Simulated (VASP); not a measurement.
# NaCaAlSi2O7 at 2 levels of theory: results, times and hardware

The system is a periodic cell of composition NaCaAlSi2O7. A run at the r²SCAN level (24 atoms, 5×3×3 k mesh) needed 3.0 min in VASP, on one NVIDIA H100 GPU and 1 MPI rank on an AMD EPYC 7R13 (Zen 3).

Cell: 24 atoms, space group P2_1, edges of 5.113, 7.710 and 7.723 Å, angles of 90°, 91.3° and 90°, 12.68 Å³ per atom. Single points with forces, stress and field gradients, computed with VASP 6.6.1. Settings: a 5×3×3 k mesh; no spin polarisation.
- PBE (plane waves to 520 eV with PAW (Al, Ca_sv, Na_pv, O, Si)): 9.7 min with 1 MPI rank on an Intel Xeon Platinum 8559C (Emerald Rapids); gap 4.60 eV, pressure −0.1 GPa, largest force 0.189 eV/Å
- r²SCAN (plane waves to 580 eV with PAW (Al, Ca_sv, Na_pv, O, Si)): 3.0 min on one NVIDIA H100 GPU and 1 MPI rank on an AMD EPYC 7R13 (Zen 3); gap 5.23 eV, pressure −4.9 GPa, largest force 0.658 eV/Å

No cost ratio is given, since the runs differ in hardware and settings. The time of r²SCAN includes a first step with PBE, which took 62 s.

Each step of the r²SCAN run was launched with `mpirun -np 1 vasp_std > vasp.out`.

Times are wall-clock times, each measured once on a host shared with other jobs, which makes it rough. Other jobs may have used the GPU too. Gaps are read on the k mesh, which can miss the band edges. The results hold for the settings shown, and need not be converged.
